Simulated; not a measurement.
# What PBEsol and r²SCAN cost for Sc3TiAl12

The system is a crystal of composition Sc3TiAl12. A relaxation of cell and atoms at the r²SCAN level (16 atoms, 6×6×6 k mesh) finished in 2.8 min, on 2 threads of an Intel Xeon at 2.5 GHz (Skylake/Cascade Lake). Every run below took under five minutes.

Starting cell: 16 atoms, space group Im-3m, edges of 7.020 Å, angles of 109.5°, 16.65 Å³ per atom. Relaxation of cell and atoms, run with an electronic-structure code. Settings: plane waves to 500 eV with PAW; a 6×6×6 k mesh; no spin polarisation. r²SCAN took 2.8 min on 2 threads of an Intel Xeon at 2.5 GHz (Skylake/Cascade Lake). Result: relaxed volume 16.61 Å³/atom, no gap.

Starting cell: 16 atoms, space group Im-3m, edges of 6.997 Å, angles of 109.5°, 16.48 Å³ per atom. Relaxation of cell and atoms, run with an electronic-structure code. Settings: plane waves to 420 eV with PAW; a 6×6×6 k mesh; no spin polarisation. PBEsol took 40 s on 2 threads of an Arm Neoverse V1. Result: relaxed volume 16.46 Å³/atom, no gap.

The r²SCAN run was launched with `dft run input.yaml --threads 2 --pin off --max-ram 5120MiB --backend cpu --events-out ev --progress --plain --runs-dir out`.

Times are wall-clock times, each measured once on a host shared with other jobs, which makes it rough. The times of the program are those of a development build of December 2026. Results belong to these settings; their convergence is not shown here.
